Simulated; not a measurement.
Ga3 at 9 levels of theory: results, times and hardware

Ga3 has 3 atoms, and is taken here with a charge of −1 and with spin multiplicity 5, which need not be its ground state. A run at the RPA@PBE/def2-TZVPD level (162 basis functions) finished in 4.0 s, on 4 threads of an Arm Neoverse V2, building on an earlier run. Every run below took under a minute.

Neighbour distances: Ga–Ga 2.72 Å. Single points, run with an electronic-structure code. Settings: unrestricted; no search from other starts. Each run used 4 threads of an Arm Neoverse V2.

Method     Basis                       Energy (hartree)  Correlation energy (hartree)  Wall time  Notes
PBE-D4     def2-TZVPD (162 functions)  −5773.72970       –                             2.5 s      started from an earlier run
B97M-V     def2-TZVPD (162 functions)  −5773.46600       –                             10 s       started from an earlier run
r²SCAN-D4  def2-TZVPD (162 functions)  −5774.55671       –                             7.0 s      started from an earlier run
HF         STO-3G (54 functions)       −5702.97604       –                             4.7 s
BHLYP-D4   def2-TZVPD (162 functions)  −5774.50774       –                             4.9 s      started from an earlier run
HSE06-D4   def2-TZVPD (162 functions)  −5773.83484       –                             5.5 s      started from an earlier run
PBE0-D4    def2-TZVPD (162 functions)  −5773.83497       –                             5.5 s      started from an earlier run
MP2        def2-TZVPD (162 functions)  −5770.38601       −0.62099                      4.1 s      27 frozen orbitals; started from an earlier run
RPA@PBE    def2-TZVPD (162 functions)  −5770.63810       −0.94407                      4.0 s      27 frozen orbitals; started from an earlier run

No ratio to PBE-D4/def2-TZVPD is drawn for the higher levels, because of a start from an earlier run. The highest filled level lies above zero in at least one run, where the extra charge is then held only by the finite basis. ⟨S²⟩ of the unrestricted determinant reaches 6.70, against 6.00 for a pure spin state.

The RPA@PBE/def2-TZVPD run was launched with:
    dft run in.yaml --threads 4 --pin off --events-out ev --progress --plain --max-ram 3916MiB

Each time is the wall time of a single run on a host shared with other jobs, which makes it rough. The program was a development build of December 2026, and later builds may differ in speed. The results hold for the settings shown, and need not be converged.
